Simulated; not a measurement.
# What PBE and PBE0 cost for Ga4S6

Ga4S6 has 10 atoms, and is taken here as neutral and with spin multiplicity 1. A run at the PBE0-D4/def2-SVP level (236 basis functions) needed 12 s, on 4 threads of an Intel Xeon Platinum 8375C (Ice Lake). Every run below took under a minute.

Neighbour distances: Ga–Ga 3.03 Å, Ga–S 2.26 Å. Single points, computed with an electronic-structure code. Settings: def2-SVP (236 functions); no search from other starts. Hardware for each run: 4 threads of an Intel Xeon Platinum 8375C (Ice Lake).
- PBE-D4 (started from an earlier run): 6.0 s; energy −10085.10645 hartree, HOMO–LUMO gap 0.56 eV
- PBE0-D4: 12 s; energy −10085.45524 hartree, HOMO–LUMO gap 2.40 eV

No cost ratio is given, since the runs differ in settings.

The PBE0-D4 run was launched with `dft run in.yaml --threads 4 --pin off --events-out ev --progress --plain --max-ram 6963MiB`.

Times are wall-clock times, each measured once on a shared host, where other jobs can slow it. The program was a development build of December 2026, and later builds may differ in speed. The results hold for the settings shown, and need not be converged.
